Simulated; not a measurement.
CdTe: results and run times by method

The system is a periodic cell of composition CdTe. A run at the HSE06 level (54 atoms, 1×1×1 shifted k mesh) needed 3.0 min, on one NVIDIA H100 GPU and 2 threads of an AMD EPYC 7R13 (Zen 3). Every run below took under five minutes.

Cell: 54 atoms, space group F-43m, edges of 13.908 Å, angles of 60°, 35.23 Å³ per atom. Single points with forces and stress, run with an electronic-structure code. Settings: no spin polarisation. Each run used one NVIDIA H100 GPU and 2 threads of an AMD EPYC 7R13 (Zen 3).

Method  Basis                         k mesh         Gap (eV)  Pressure (GPa)  Largest force (eV/Å)  Wall time
PBE     PAW (an earlier set), 420 eV  2×2×2 shifted  1.31      1.1             0.003                 5.0 s
r²SCAN  PAW (an earlier set), 500 eV  1×1×1 shifted  1.71      0.4             0.055                 6.1 s
HSE06   PAW (an earlier set), 420 eV  1×1×1 shifted  –         0.5             0.050                 3.0 min

No ratio to PBE is drawn for r²SCAN or HSE06, since the runs differ in settings. At one k point in this cell, the results of HSE06 may be off.

Each time is the wall time of a single run on a shared host, where other jobs can slow it. Other jobs may have used the GPU too. The program was a development build of December 2026, and later builds may differ in speed. Gaps are read on the k mesh, which can miss the band edges. The results hold for the settings shown, and need not be converged.
